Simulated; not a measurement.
# Timings for WNH2: PBE, CCSDT(Q) and more

WNH2 has 4 atoms, and is taken here as neutral and with spin multiplicity 8, which need not be its ground state. A run at the CCSDT(Q)/def2-TZVPP level (115 basis functions) finished in 1.9 min, on one NVIDIA H100 GPU and 2 threads of an AMD EPYC 7R13 (Zen 3). Every run below took under five minutes.

Neighbour distances: W–N 1.96 Å, N–H 1.01 Å. Single points, computed with an electronic-structure code. Settings: core potential.

| Method | Basis | Energy (hartree) | Correlation energy (hartree) | Wall time | Hardware | Notes |
| --- | --- | --- | --- | --- | --- | --- |
| PBE | def2-TZVPP (115 functions) | −122.75691 | – | 6.0 s | 1 × NVIDIA H100 + 2 threads, AMD EPYC 7R13 (Zen 3) | unrestricted |
| r²SCAN | def2-TZVPP (115 functions) | −122.81296 | – | 5.5 s | 1 × NVIDIA H100 + 2 threads, AMD EPYC 7R13 (Zen 3) | unrestricted |
| HF | def2-TZVPP (115 functions) | −121.89015 | – | 3.5 s | 1 thread, AMD EPYC 7R13 (Zen 3) | unrestricted |
| B3LYP | def2-TZVPP (115 functions) | −122.80688 | – | 3.4 s | 1 × NVIDIA H100 + 2 threads, AMD EPYC 7R13 (Zen 3) | unrestricted |
| PBE0 | def2-TZVPP (115 functions) | −122.72712 | – | 4.0 s | 1 × NVIDIA H100 + 2 threads, AMD EPYC 7R13 (Zen 3) | unrestricted |
| ωB97M-V | def2-TZVPP (115 functions) | −122.67085 | – | 8.0 s | 1 × NVIDIA H100 + 2 threads, AMD EPYC 7R13 (Zen 3) | unrestricted |
| B2PLYP | def2-TZVPP (115 functions) | −122.54091 | – | 5.5 s | 1 × NVIDIA H100 + 2 threads, AMD EPYC 7R13 (Zen 3) | 5 frozen orbitals; unrestricted |
| MP2 | def2-SVP (56 functions) | −122.01013 | −0.21283 | 2.6 s | 1 thread, AMD EPYC 7R43 (Zen 3) | 5 frozen orbitals; restricted open-shell |
| RPA@PBE | def2-TZVPP (115 functions) | −122.37479 | −0.51183 | 6.5 s | 1 × NVIDIA H100 + 2 threads, AMD EPYC 7R13 (Zen 3) | 5 frozen orbitals; unrestricted |
| CCSD(T) | def2-TZVPP (115 functions) | −122.19447 | −0.30432 | 18 s | 1 × NVIDIA H100 + 2 threads, AMD EPYC 7R13 (Zen 3) | 5 frozen orbitals; unrestricted |
| CCSDT(Q) | def2-TZVPP (115 functions) | −122.19551 | −0.30536 | 1.9 min | 1 × NVIDIA H100 + 2 threads, AMD EPYC 7R13 (Zen 3) | 5 frozen orbitals; unrestricted |

No ratio to PBE/def2-TZVPP is drawn for the higher levels, because of different hardware or settings or searches for a lower state. CCSDT(Q)/def2-TZVPP lies 1.04 millihartree below CCSD(T)/def2-TZVPP.

The CCSDT(Q)/def2-TZVPP run was launched with `dft run in.yaml --threads 2 --pin off --events-out ev --progress --plain --max-ram 24576MiB --backend cuda --devices 0, --max-vram 18GiB`.

Times are wall-clock times, each measured once on a shared host, where other jobs can slow it. Other jobs may have used the GPU too. The times of the program are those of a development build of December 2026. Unless noted, its times include a search for a lower state from other starts. Results belong to these settings; their convergence is not shown here.
